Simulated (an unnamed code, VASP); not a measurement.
# How long does r²SCAN take for BeTiO3?

The system is a crystal of composition BeTiO3. A relaxation of cell and atoms at the r²SCAN level (5 atoms, 6×6×6 k mesh) finished in 1.8 min in the unnamed code, on 1 thread of an Intel Xeon 6975P-C (Granite Rapids).

Starting cell: 5 atoms, space group P4mm, edges of 3.421, 3.421 and 3.540 Å, angles of 90°, 8.29 Å³ per atom. Relaxation of cell and atoms, computed with the unnamed code. Settings: plane waves to 500 eV with PAW; a 6×6×6 k mesh; no spin polarisation. r²SCAN took 1.8 min on 1 thread of an Intel Xeon 6975P-C (Granite Rapids). Result: relaxed volume 12.21 Å³/atom, gap 3.53 eV.

Starting cell: 5 atoms, space group P4mm, edges of 3.538, 3.538 and 4.853 Å, angles of 90°, 12.15 Å³ per atom. Relaxation of cell and atoms, run with VASP 6.6.1. Settings: plane waves to 600 eV with PAW (Be, O, Ti_sv); a 6×6×6 k mesh; no spin polarisation; PBEsol. Result: relaxed volume 12.13 Å³/atom, gap 2.93 eV.

A busy host probably lengthened the run of PBEsol.

The r²SCAN run was launched with `dft run input.yaml --threads 1 --pin off --max-ram 2560MiB --backend cpu --events-out ev --progress --plain --runs-dir out`.

Times are wall-clock times, each measured once on a shared host, where other jobs can slow it. The times of the unnamed code are those of a development build of December 2026. Gaps are read on the k mesh, which can miss the band edges. The results hold for the settings shown, and need not be converged.
